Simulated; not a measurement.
# CHCaFSi: results and run times by method

CHCaFSi (SMILES [F][Ca-]1[C+]=[SiH]1) has 5 atoms, and is taken here as neutral and with spin multiplicity 1. A run at the CCSD(T)/def2-TZVPP level (154 basis functions) needed 39 s, on 2 threads of an Arm Neoverse V1. Every run below took under a minute.

Neighbour distances include: Ca–Si 2.90 Å, Ca–F 1.90 Å, Ca–C 2.38 Å, Si–C 1.72 Å. Single points, computed with an electronic-structure code. Each one ran with 2 threads of an Arm Neoverse V1.
- r²SCAN-D4 (def2-SVP, 75 functions; no search from other starts): 1.5 s; energy −1105.15088 hartree
- HF (STO-3G, 33 functions): 0.16 s; energy −1091.23020 hartree

No cost ratio is given, since the runs differ in settings.

Another geometry was used too. Neighbour distances include: Ca–Si 3.41 Å, Ca–F 1.98 Å, Ca–C 2.36 Å, Si–C 1.67 Å. Single point, computed with an electronic-structure code. Settings: def2-TZVPP (154 functions). CCSD(T) (12 frozen orbitals) took 39 s on 2 threads of an Arm Neoverse V1. Result: energy −1104.37061 hartree, correlation energy −0.79989 hartree.

The CCSD(T)/def2-TZVPP run was launched with `dft run input.yaml --threads 2 --pin off --max-ram 4350MiB --events-out events.jsonl --progress --plain --runs-dir runs`.

Times are wall-clock times, each measured once on a host shared with other jobs, which makes it rough. The program was a development build of December 2026, and later builds may differ in speed. Unless noted, its times include a search for a lower state from other starts. Results belong to these settings; their convergence is not shown here.
